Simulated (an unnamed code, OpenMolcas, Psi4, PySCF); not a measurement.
# BrF: results and run times by method

BrF has 2 atoms, and is taken here with a charge of +1 and with spin multiplicity 2. A run at the CCSD(T)/def2-QZVPP level (146 basis functions) needed 6.5 s in the unnamed code, on one NVIDIA H100 GPU and 2 threads of an AMD EPYC 7R13 (Zen 3).

Neighbour distances: Br–F 1.75 Å. Single points, computed with the unnamed code. Settings: unrestricted.

| Method | Basis | Energy (hartree) | Correlation energy (hartree) | Wall time | Hardware | Notes |
| --- | --- | --- | --- | --- | --- | --- |
| PBE | cc-pVTZ (73 functions) | −2673.11838 | – | 4.8 s | 1 thread, Arm Neoverse V2 |  |
| revPBE | cc-pVTZ (73 functions) | −2673.34564 | – | 4.8 s | 1 thread, Arm Neoverse V2 |  |
| r²SCAN | cc-pVTZ (73 functions) | −2673.52815 | – | 12 s | 1 thread, Arm Neoverse V2 |  |
| HF | cc-pVTZ (73 functions) | −2671.45472 | – | 3.3 s | 1 thread, Arm Neoverse V2 |  |
| HSE06 | cc-pVTZ (73 functions) | −2673.19085 | – | 5.7 s | 1 thread, Arm Neoverse V2 |  |
| PBE0 | cc-pVTZ (73 functions) | −2673.19003 | – | 5.4 s | 1 thread, Arm Neoverse V2 |  |
| ωB97M-V | cc-pVTZ (73 functions) | −2673.41657 | – | 37 s | 1 thread, Arm Neoverse V2 |  |
| PBE-QIDH | cc-pVTZ (73 functions) | −2672.84246 | – | 8.1 s | 1 thread, Arm Neoverse V2 | 10 frozen orbitals |
| MP2 | cc-pVTZ (73 functions) | −2671.90950 | −0.45478 | 6.9 s | 1 thread, Arm Neoverse V2 | 10 frozen orbitals |
| RPA@PBE | cc-pVTZ (73 functions) | −2672.13662 | −0.72606 | 7.2 s | 1 thread, Arm Neoverse V2 | 10 frozen orbitals |
| CCSD(T) | cc-pVTZ (73 functions) | −2671.94092 | −0.48620 | 14 s | 1 thread, Arm Neoverse V2 | 10 frozen orbitals |
| CCSD(T) | def2-QZVPP (146 functions) | −2672.31897 | −0.84847 | 6.5 s | 1 × NVIDIA H100 + 2 threads, AMD EPYC 7R13 (Zen 3) | 10 frozen orbitals |
| CCSDT | STO-3G (23 functions) | −2642.38199 | −0.07023 | 0.68 s | 1 thread, Intel Xeon 6975P-C (Granite Rapids) | 10 frozen orbitals |
| CCSDT(Q) | STO-3G (23 functions) | −2642.38199 | −0.07023 | 0.82 s | 1 thread, Intel Xeon 6975P-C (Granite Rapids) | 10 frozen orbitals |
| CCSDTQ | STO-3G (23 functions) | −2642.38199 | −0.07023 | 9.6 s | 1 thread, Intel Xeon 6975P-C (Granite Rapids) | 10 frozen orbitals |
| full CI | STO-3G (23 functions) | −2642.38199 | – | 0.46 s | 1 thread, Intel Xeon 6975P-C (Granite Rapids) | 10 frozen orbitals |

No ratio to PBE/cc-pVTZ is drawn for the higher levels, because of different hardware or settings or searches for a lower state. MP2/cc-pVTZ gives 94 % of the correlation energy of CCSD(T)/cc-pVTZ. The T1 diagnostic reaches 0.053, so coupled cluster is less dependable here than usual.

The geometry is the same as above. Single points, computed with Psi4 1.11. Settings: cc-pVTZ (73 functions); unrestricted. Each one ran with 1 thread of an Intel Xeon at 2.5 GHz (Skylake/Cascade Lake).

| Method | Energy (hartree) | Correlation energy (hartree) | Notes |
| --- | --- | --- | --- |
| PBE | −2673.11838 | – | also forces |
| r²SCAN | −2673.52827 | – |  |
| HF | −2671.45472 | – | also forces |
| B3LYP | −2673.61276 | – | also forces |
| B2PLYP | −2673.13602 | – | 10 frozen orbitals; density fitting for correlation |
| MP2 | −2671.90950 | −0.45478 | 10 frozen orbitals |
| MP3 | −2671.91301 | −0.45829 | 10 frozen orbitals |
| CCSD(T) | −2671.94092 | −0.48620 | 10 frozen orbitals |

MP2 gives 94 % of the correlation energy of CCSD(T).

The geometry is the same as above. Single points, run with PySCF 2.14.0. Settings: cc-pVTZ (73 functions); unrestricted. Each run used 1 thread of an Arm Neoverse V2.

| Method | Energy (hartree) | Correlation energy (hartree) | Notes |
| --- | --- | --- | --- |
| PBE | −2673.11838 | – |  |
| r²SCAN | −2673.52815 | – |  |
| PBE0 | −2673.19003 | – |  |
| B2PLYP | −2673.13601 | – | 10 frozen orbitals |
| CCSD(T) | −2671.94092 | −0.48620 | 10 frozen orbitals |

The geometry is the same as above. Single points, run with OpenMolcas 26.06. Settings: cc-pVTZ (73 functions). Hardware for each run: 1 thread of an Arm Neoverse V2.

| Method | Energy (hartree) | Notes |
| --- | --- | --- |
| PBE | −2673.11838 | unrestricted |
| M06-L | −2673.48368 | unrestricted |
| HF | −2671.45472 | unrestricted |
| PBE0 | −2673.19003 | unrestricted |
| CCSD(T) | −2671.94100 | 10 frozen orbitals; restricted open-shell |

The CCSD(T)/def2-QZVPP run was launched with `dft run in.yaml --threads 2 --pin off --events-out ev --progress --plain --max-ram 32768MiB --backend cuda --devices 0, --max-vram 18GiB`.

Times are wall-clock times, each measured once on a host shared with other jobs, which makes it rough. Other jobs may have used the GPU too. The times of the unnamed code are those of a development build of December 2026. Unless noted, its times include a search for a lower state from other starts. Results belong to these settings; their convergence is not shown here.
